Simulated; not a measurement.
# Timings for Hf31AlO63: PBE, HSE06 and more

The system is a supercell of composition Hf31AlO63. A run at the HSE06 level (95 atoms, 1×1×1 k mesh) finished in 33 s, on one NVIDIA H100 GPU and 4 threads of an AMD EPYC 7R13 (Zen 3).

Cell: 95 atoms, edges of 10.323, 10.425 and 10.705 Å, angles of 90°, 99.7° and 90°, 11.96 Å³ per atom. Single points with forces, run with an electronic-structure code. Settings: spin-polarised; total moment held. Each one ran with one NVIDIA H100 GPU and 4 threads of an AMD EPYC 7R13 (Zen 3).
- PBE (plane waves to 420 eV with PAW (an earlier set); 1×1×1 shifted mesh): 6.1 s; gap 1.18 eV, largest force 0.041 eV/Å, net moment 1.00 μB
- r²SCAN (plane waves to 500 eV with PAW (an earlier set); 1×1×1 mesh): 7.3 s; gap 1.52 eV, largest force 0.138 eV/Å, net moment 1.00 μB
- HSE06 (plane waves to 420 eV with PAW (an earlier set); 1×1×1 mesh): 33 s; gap 2.12 eV, largest force 0.256 eV/Å, net moment 1.00 μB

No ratio to PBE is drawn for r²SCAN or HSE06, since the runs differ in settings.

Times are wall-clock times, each measured once on a shared host, where other jobs can slow it. Other jobs may have used the GPU too. The times of the program are those of a development build of December 2026. With spin, its times can include a search for a lower state. Gaps lie between the cell's highest filled and lowest empty level on the k mesh. Results belong to these settings; their convergence is not shown here.
